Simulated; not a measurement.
# Timings for C6H18AlN: PBE, CCSD(T) and more

C6H18AlN has 26 atoms, and is taken here as neutral and with spin multiplicity 1. A run at the CCSD(T)/def2-TZVPP level took 24 s, on one NVIDIA H100 GPU and 4 threads of an AMD EPYC 7R13 (Zen 3).

Neighbour distances include: Al–N 2.08 Å, Al–C 1.99 Å, C–C 1.53 Å, N–H 1.02 Å. Single points, run with an electronic-structure code. Settings: def2-TZVPP. Hardware for each run: one NVIDIA H100 GPU and 4 threads of an AMD EPYC 7R13 (Zen 3).

| Method | Energy (hartree) | Dipole (D) | Wall time | Notes |
| --- | --- | --- | --- | --- |
| PBE-D4 | −536.27640 | 5.39 | 2.2 s | also forces |
| r²SCAN-D4 | −536.60997 | 5.50 | 2.7 s | also forces |
| B3LYP-D4 | −536.89183 | 5.49 | 2.8 s | also forces |
| PBE0-D4 | −536.35367 | 5.48 | 2.4 s | also forces |
| ωB97M-V | −536.62192 | 5.51 | 4.0 s | also forces |
| B2PLYP | −536.41498 | – | 2.9 s |  |
| MP2 | −535.59529 | – | 1.6 s |  |
| CCSD(T) | −535.74556 | – | 24 s |  |

No ratio to PBE-D4 is drawn for the higher levels, because of different settings or a GPU on a shared host.

Each time is the wall time of a single run on a shared host, where other jobs can slow it. Other jobs may have used the GPU too. The program was a development build of December 2026, and later builds may differ in speed. Unless noted, its times include a search for a lower state from other starts. Results belong to these settings; their convergence is not shown here.
